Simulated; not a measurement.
GaSi2H5 at 11 levels of theory: results, times and hardware

GaSi2H5 has 8 atoms, and is taken here as neutral and with spin multiplicity 1. A run at the CCSD(T)/def2-TZVPP level (202 basis functions) needed 42 s, on 2 threads of an Intel Xeon at 2.8 GHz.

Neighbour distances: Ga–Si 2.59 Å, Si–Si 2.34 Å, Si–H 1.49 to 1.50 Å. Single points, computed with an electronic-structure code. Hardware for each run: 2 threads of an Intel Xeon at 2.8 GHz.

Method        Basis                       Energy (hartree)  Correlation energy (hartree)  HOMO–LUMO gap (eV)  Dipole (D)  Wall time  Notes
LDA           def2-TZVPP (202 functions)  −2501.43824       –                             1.85                –           1.3 s
revPBE-D4     def2-TZVPP (202 functions)  −2506.59802       –                             1.97                –           2.2 s
B97M-V        def2-TZVPP (202 functions)  −2506.31785       –                             2.15                –           9.0 s
r²SCAN-D4     def2-TZVPP (202 functions)  −2506.76427       –                             2.25                1.75        4.6 s      also forces
CAM-B3LYP-D4  def2-TZVPP (202 functions)  −2506.96504       –                             5.52                –           4.1 s
HSE06-D4      def2-TZVPP (202 functions)  −2506.32542       –                             2.75                –           3.6 s
PBE0-D4       def2-TZVPP (202 functions)  −2506.33992       –                             3.49                –           3.3 s
B2PLYP        def2-TZVPP (202 functions)  −2506.22007       –                             –                   –           6.0 s      19 frozen orbitals
MP2           def2-QZVPP (379 functions)  −2504.79780       −0.71885                      –                   –           21 s       19 frozen orbitals
RPA@PBE       def2-TZVPP (202 functions)  −2504.79658       −0.83442                      –                   –           4.4 s      19 frozen orbitals
CCSD(T)       def2-TZVPP (202 functions)  −2504.54181       −0.52052                      –                   –           42 s       19 frozen orbitals

At the same numerical settings on the same kind of machine, B2PLYP/def2-TZVPP took about 4.6 times as long as LDA/def2-TZVPP, RPA@PBE/def2-TZVPP about 3.4 times and CCSD(T)/def2-TZVPP about 32 times. No ratio to LDA/def2-TZVPP is drawn for r²SCAN-D4/def2-TZVPP or MP2/def2-QZVPP, since the runs differ in settings.

The CCSD(T)/def2-TZVPP run was launched with:
    dft run in.yaml --threads 2 --pin off --events-out ev --progress --plain --max-ram 4352MiB

Times are wall-clock times, each measured once on a shared host, where other jobs can slow it. The times of the program are those of a development build of December 2026. Unless noted, its times include a search for a lower state from other starts. Results belong to these settings; their convergence is not shown here.
